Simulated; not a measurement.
# CH6GaSi: results and run times by method

CH6GaSi has 9 atoms, and is taken here as neutral and with spin multiplicity 2. A run at the r²SCAN-D4/def2-SVP level (94 basis functions) needed 1.6 s, on 2 threads of an Intel Xeon 6975P-C (Granite Rapids). Every run below took under ten seconds.

Neighbour distances include: Ga–Si 2.64 Å, Ga–C 2.03 Å, Si–C 1.91 Å, Ga–H 1.57 Å. Single points, run with an electronic-structure code. Settings: unrestricted. Each one ran with 2 threads of an Intel Xeon 6975P-C (Granite Rapids).
- r²SCAN-D4 (def2-SVP, 94 functions; no search from other starts): 1.6 s; energy −2255.56004 hartree
- HF (STO-3G, 38 functions): 1.2 s; energy −2227.43463 hartree

No ratio is drawn from the two times, since the runs differ in settings. ⟨S²⟩ of the unrestricted determinant reaches 0.99, against 0.75 for a pure spin state.

The r²SCAN-D4/def2-SVP run was launched with `dft run input.yaml --threads 2 --pin off --max-ram 4350MiB --events-out events.jsonl --progress --plain --runs-dir runs`.

Each time is the wall time of a single run on a host shared with other jobs, which makes it rough. The times of the program are those of a development build of December 2026. Unless noted, its times include a search for a lower state from other starts. Results belong to these settings; their convergence is not shown here.
